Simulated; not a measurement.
# CaPbF6: results and run times by method

The system is a crystal of composition CaPbF6. A relaxation of cell and atoms at the r²SCAN+rVV10 level (8 atoms, 6×6×6 k mesh) needed 3.7 min, on 4 threads of an Arm Neoverse V1. Every run below took under five minutes.

Starting cell: 8 atoms, space group R-3, edges of 5.852, 5.851 and 6.030 Å, angles of 61°, 90° and 60°, 18.52 Å³ per atom. Relaxation of cell and atoms, computed with an electronic-structure code. Further output: fields on a grid. Settings: plane waves to 500 eV with PAW; a 6×6×6 k mesh; no spin polarisation. r²SCAN+rVV10 took 3.7 min on 4 threads of an Arm Neoverse V1. Result: relaxed volume 15.51 Å³/atom, gap 4.42 eV.

Starting cell: 8 atoms, space group P1, edges of 5.919, 5.906 and 6.013 Å, angles of 60.9°, 90.7° and 60.3°, 18.81 Å³ per atom. Relaxation of cell and atoms, run with an electronic-structure code. Further output: fields on a grid. Settings: plane waves to 420 eV with PAW; a 4×4×4 k mesh; no spin polarisation. PBEsol took 41 s on 4 threads of an Arm Neoverse V1. Result: relaxed volume 18.61 Å³/atom, gap 3.77 eV.

The r²SCAN+rVV10 run was launched with `dft run input.yaml --threads 4 --pin off --max-ram 4608MiB --backend cpu --events-out ev --progress --plain --runs-dir out`.

Times are wall-clock times, each measured once on a host shared with other jobs, which makes it rough. The times of the program are those of a development build of December 2026. Gaps are read on the k mesh, which can miss the band edges. Results belong to these settings; their convergence is not shown here.
